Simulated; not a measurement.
# CH3BBrFSi at 2 levels of theory: results, times and hardware

CH3BBrFSi has 8 atoms, and is taken here as neutral and with spin multiplicity 1. A run at the r²SCAN-D4/def2-SVP level (107 basis functions) finished in 2.1 s, on 2 threads of an Arm Neoverse V1. Every run below took under ten seconds.

Neighbour distances include: Si–Br 2.26 Å, Si–F 1.63 Å, B–C 1.39 Å, C–H 1.08 Å. No bond of normal length joins CH3B and SiBrF, which come within 2.71 Å. Single points, run with an electronic-structure code. Hardware for each run: 2 threads of an Arm Neoverse V1.

| Method | Basis | Energy (hartree) | Wall time | Notes |
| --- | --- | --- | --- | --- |
| r²SCAN-D4 | def2-SVP (107 functions) | −3027.59988 | 2.1 s | no search from other starts |
| HF | STO-3G (45 functions) | −2991.76062 | 0.22 s |  |

No ratio is drawn from the two times, since the runs differ in settings.

The r²SCAN-D4/def2-SVP run was launched with `dft run input.yaml --threads 2 --pin off --max-ram 4350MiB --events-out events.jsonl --progress --plain --runs-dir runs`.

Each time is the wall time of a single run on a host shared with other jobs, which makes it rough. The program was a development build of December 2026, and later builds may differ in speed. Unless noted, its times include a search for a lower state from other starts. The results hold for the settings shown, and need not be converged.
